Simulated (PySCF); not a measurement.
C4H18Si4: results and run times by method

C4H18Si4 (SMILES CC(C)(C)[SiH2][SiH2][SiH2][SiH3]) has 26 atoms, and is taken here as neutral and with spin multiplicity 1. An NMR calculation at the PBE0/pcSseg-1 level (254 basis functions) took 65 s in PySCF, on 1 thread of an Arm Neoverse V2. Every run below took under five minutes.

Neighbour distances include: Si–Si 2.34 to 2.35 Å, Si–C 1.91 Å, C–C 1.53 Å, Si–H 1.50 Å. NMR calculations, run with PySCF 2.14.0 (with in-house routines). Settings: pcSseg-1 (254 functions); density fitting. Hardware for each run: 1 thread of an Arm Neoverse V2.

Method   Mean C shielding (ppm)  Mean H shielding (ppm)  HOMO–LUMO gap (eV)  Wall time  Notes
PBE0     157.5                   28.92                   7.37                65 s       also field gradients
ωB97X-D  158.1                   29.07                   10.80               86 s

No cost ratio is given, since the runs differ in settings.

Each time is the wall time of a single run on a host shared with other jobs, which makes it rough. Results belong to these settings; their convergence is not shown here.
